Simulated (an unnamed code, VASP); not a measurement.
# BSi16C15 at 3 levels of theory: results, times and hardware

The system is a supercell of composition BSi16C15 with a charge of −1 per cell. A run at the HSE06 level (32 atoms, 1×1×1 shifted k mesh) took 3.4 min in VASP, with 1 MPI rank on an Intel Xeon.

Cell: 32 atoms, edges of 6.188, 6.188 and 10.129 Å, angles of 90°, 90° and 120°, 10.50 Å³ per atom. Single points with forces and stress, run with VASP 6.6.1. Settings: a 1×1×1 shifted k mesh; no spin polarisation; symmetry off. Hardware for each run: 1 MPI rank on an Intel Xeon.
- PBE (plane waves to 520 eV with PAW (B, C, Si); also fields on a grid): 69 s; largest force 0.013 eV/Å
- r²SCAN (plane waves to 580 eV with PAW (B, C, Si); also fields on a grid): 3.6 min; largest force 0.029 eV/Å
- HSE06 (plane waves to 520 eV with PAW (B, C, Si); PRECFOCK = Fast): 3.4 min; largest force 0.073 eV/Å

No ratio to PBE is drawn for r²SCAN or HSE06, since the runs differ in settings. The times of r²SCAN and HSE06 include a first step with PBE, which took 66 s and 48 s.

The cell is the same as above. Single points with forces, computed with the unnamed code. Settings: a 1×1×1 shifted k mesh; no spin polarisation. Hardware for each run: one NVIDIA H100 GPU and 2 threads of an AMD EPYC 7R13 (Zen 3).
- PBE (plane waves to 550 eV with PAW (an earlier set)): gap 3.65 eV, largest force 0.006 eV/Å
- r²SCAN (plane waves to 500 eV with PAW (an earlier set)): gap 4.08 eV, largest force 0.029 eV/Å

Another structure of this composition, at the start: 32 atoms, edges of 6.155, 6.155 and 10.077 Å, angles of 90°, 90° and 120°, 10.33 Å³ per atom. Relaxation of the atoms, computed with the unnamed code. Further output: fields on a grid. Settings: plane waves to 500 eV with PAW; a 2×2×2 k mesh; no spin polarisation; r²SCAN on 8 threads of an Intel Xeon Platinum 8259CL (Cascade Lake). Result: gap 1.65 eV.

Each step of the HSE06 run was launched with `mpirun -np 1 vasp_std > vasp.out`.

Times are wall-clock times, each measured once on a host shared with other jobs, which makes it rough. The unnamed code was a development build of December 2026. Gaps lie between the cell's highest filled and lowest empty level on the k mesh. The 1×1×1 mesh is coarse, and a denser one would cost more. Results belong to these settings; their convergence is not shown here.
